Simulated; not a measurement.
# What PBE and CCSD(T) cost for ZnAlBH4

ZnAlBH4 (SMILES [AlH2][BH][ZnH]) has 7 atoms, and is taken here as neutral and with spin multiplicity 1. A run at the CCSD(T)/def2-TZVPP level (193 basis functions) finished in 60 s, on 2 threads of an Arm Neoverse V1.

Neighbour distances include: Zn–B 2.08 Å, Al–B 2.09 Å, Zn–H 1.56 Å, Al–H 1.60 Å. Single points, computed with an electronic-structure code. Settings: def2-TZVPP (193 functions). Hardware for each run: 2 threads of an Arm Neoverse V1.

| Method | Energy (hartree) | Correlation energy (hartree) | HOMO–LUMO gap (eV) | Wall time | Notes |
| --- | --- | --- | --- | --- | --- |
| PBE-D4 | −2048.54833 | – | – | 2.5 s |  |
| r²SCAN-D4 | −2048.93829 | – | – | 6.0 s |  |
| B3LYP-D4 | −2049.09642 | – | – | 3.5 s |  |
| PBE0-D4 | −2048.59850 | – | 3.79 | 3.6 s |  |
| ωB97M-V | −2048.86013 | – | – | 11 s |  |
| CCSD(T) | −2047.36406 | −0.70386 | – | 60 s | 15 frozen orbitals |

With matching settings and hardware, r²SCAN-D4 took about 2.4 times as long as PBE-D4, ωB97M-V about 4.4 times and CCSD(T) about 24 times.

The CCSD(T) run was launched with `dft run in.yaml --threads 2 --pin off --events-out ev --progress --plain --max-ram 4352MiB`.

Each time is the wall time of a single run on a host shared with other jobs, which makes it rough. The program was a development build of December 2026, and later builds may differ in speed. Unless noted, its times include a search for a lower state from other starts. Results belong to these settings; their convergence is not shown here.
